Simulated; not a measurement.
How long does CCSD(T) take for C5H8Cl2O?

C5H8Cl2O (SMILES CC(=O)C(C)C(Cl)Cl) has 16 atoms, and is taken here as neutral and with spin multiplicity 1. A run at the CCSD(T)/def2-SVP level (160 basis functions) needed 2.6 min, on 2 threads of an Intel Xeon at 2.5 GHz (Skylake/Cascade Lake). Every run below took under five minutes.

Neighbour distances: C–Cl 1.79 to 1.80 Å, C–O 1.21 Å, C–C 1.50 to 1.54 Å, C–H 1.10 Å. Single points, run with an electronic-structure code. Hardware for each run: 2 threads of an Intel Xeon at 2.5 GHz (Skylake/Cascade Lake).

Method   Basis                       Energy (hartree)  Correlation energy (hartree)  Wall time  Notes
MP2      def2-TZVPP (382 functions)  −1189.44298       −1.45763                      63 s       16 frozen orbitals
CCSD(T)  def2-SVP (160 functions)    −1188.62536       −1.26185                      2.6 min    16 frozen orbitals

No cost ratio is given, since the runs differ in settings.

Another geometry was used too. Neighbour distances: C–Cl 1.77 to 1.78 Å, C–O 1.20 Å, C–C 1.50 to 1.54 Å, C–H 1.09 Å. Single point, run with an electronic-structure code. Settings: def2-SVP (160 functions); no search from other starts. r²SCAN-D4 took 8.7 s on 2 threads of an Arm Neoverse N1. Result: energy −1190.27426 hartree, HOMO–LUMO gap 4.57 eV.

The CCSD(T)/def2-SVP run was launched with:
    dft run input.yaml --threads 2 --pin off --max-ram 5220MiB --events-out events.jsonl --progress --plain --runs-dir runs

Each time is the wall time of a single run on a host shared with other jobs, which makes it rough. The times of the program are those of a development build of December 2026. Unless noted, its times include a search for a lower state from other starts. Results belong to these settings; their convergence is not shown here.
